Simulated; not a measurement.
# What PBE and r²SCAN cost for Mg5NiS6

The system is a crystal of composition Mg5NiS6. A run at the r²SCAN level (12 atoms, 6×6×6 k mesh) finished in 82 s, on 4 threads of an Intel Xeon 6975P-C (Granite Rapids).

Cell: 12 atoms, space group P-31m, edges of 6.286, 6.286 and 6.084 Å, angles of 90°, 90° and 120°, 17.35 Å³ per atom. Single points with forces, stress and populations, run with an electronic-structure code. Settings: spin-polarised. Each run used 4 threads of an Intel Xeon 6975P-C (Granite Rapids).
- PBE (plane waves to 420 eV with PAW; 3×3×4 mesh): 6.6 s; gap 0.68 eV, pressure 0.0 GPa, largest force 0.003 eV/Å, net moment 2.00 μB
- r²SCAN (plane waves to 500 eV with PAW; 6×6×6 mesh; also bands on a path and DOS): 82 s; gap 1.48 eV, pressure −1.0 GPa, largest force 0.075 eV/Å, net moment 2.00 μB

No ratio is drawn from the two times, since the runs differ in settings.

The r²SCAN run was launched with `dft run input.yaml --threads 4 --pin off --max-ram 8192MiB --backend cpu --events-out ev --progress --plain --runs-dir out`.

Each time is the wall time of a single run on a shared host, where other jobs can slow it. The program was a development build of December 2026, and later builds may differ in speed. With spin, its times can include a search for a lower state. Gaps are read on the k mesh, which can miss the band edges. Some runs may not have reached the lowest state. Results belong to these settings; their convergence is not shown here.
